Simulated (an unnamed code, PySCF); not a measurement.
# The cost of calculations on C4H9BO2

C4H9BO2 (SMILES CCB1OCCO1) has 16 atoms, and is taken here as neutral and with spin multiplicity 1. A run at the CCSD(T)/def2-SVP level (143 basis functions) needed 35 s in the unnamed code, on 4 threads of an Arm Neoverse V1.

Neighbour distances include: C–O 1.43 Å, B–O 1.37 Å, C–C 1.53 to 1.54 Å, B–C 1.56 Å. Single points, computed with the unnamed code. Each one ran with 4 threads of an Arm Neoverse V1.
- MP2 (def2-TZVPP, 343 functions; 7 frozen orbitals): 9.0 s; energy −332.59897 hartree, correlation energy −1.24246 hartree
- CCSD(T) (def2-SVP, 143 functions; 7 frozen orbitals): 35 s; energy −332.07422 hartree, correlation energy −1.09655 hartree

No cost ratio is given, since the runs differ in settings.

Another geometry was used too. Neighbour distances include: C–O 1.41 Å, B–O 1.37 Å, C–C 1.53 to 1.55 Å, B–C 1.59 Å. NMR calculation with field gradients, run with PySCF 2.14.0 (with in-house routines). Settings: pcSseg-1 (164 functions); density fitting; PBE0. Result: mean C shielding 147.8 ppm, mean H shielding 29.21 ppm, HOMO–LUMO gap 9.08 eV.

Neighbour distances include: C–O 1.41 Å, B–O 1.37 Å, C–C 1.53 to 1.55 Å, B–C 1.59 Å. Single point, run with the unnamed code. Settings: def2-SVP (143 functions); no search from other starts. r²SCAN-D4 took 1.9 s on 4 threads of an Arm Neoverse V1. Result: energy −332.80012 hartree.

The CCSD(T)/def2-SVP run was launched with `dft run input.yaml --threads 4 --pin off --max-ram 7830MiB --events-out events.jsonl --progress --plain --runs-dir runs`.

Each time is the wall time of a single run on a shared host, where other jobs can slow it. The times of the unnamed code are those of a development build of December 2026. Unless noted, its times include a search for a lower state from other starts. The results hold for the settings shown, and need not be converged.
